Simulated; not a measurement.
# C2H3LiN at 6 levels of theory: results, times and hardware

C2H3LiN (SMILES CC#N.[Li+]) has 7 atoms, and is taken here with a charge of +1 and with spin multiplicity 1. A run at the CCSD(T)/def2-TZVPPD level (184 basis functions) took 34 s, on 2 threads of an Arm Neoverse V2. Every run below took under a minute.

Neighbour distances: C–N 1.15 Å, C–C 1.44 Å, C–H 1.09 Å. No bond of normal length joins Li and C2H3N, which come within 3.76 Å. Single points, run with an electronic-structure code. Settings: def2-TZVPPD (184 functions). Each run used 2 threads of an Arm Neoverse V2.
- PBE-D4: 1.8 s; energy −139.92042 hartree
- r²SCAN-D4: 3.4 s; energy −140.03152 hartree
- B3LYP-D4: 2.4 s; energy −140.12725 hartree
- PBE0-D4: 2.0 s; energy −139.93228 hartree, HOMO–LUMO gap 6.82 eV
- ωB97M-V: 7.5 s; energy −140.05326 hartree
- CCSD(T) (3 frozen orbitals): 34 s; energy −139.82701 hartree, correlation energy −0.58696 hartree

On like hardware and at like settings, r²SCAN-D4 took about 1.9 times as long as PBE-D4, ωB97M-V about 4.3 times and CCSD(T) about 19 times.

The CCSD(T) run was launched with `dft run in.yaml --threads 2 --pin off --events-out ev --progress --plain --max-ram 5222MiB`.

Times are wall-clock times, each measured once on a shared host, where other jobs can slow it. The program was a development build of December 2026, and later builds may differ in speed. Unless noted, its times include a search for a lower state from other starts. The results hold for the settings shown, and need not be converged.
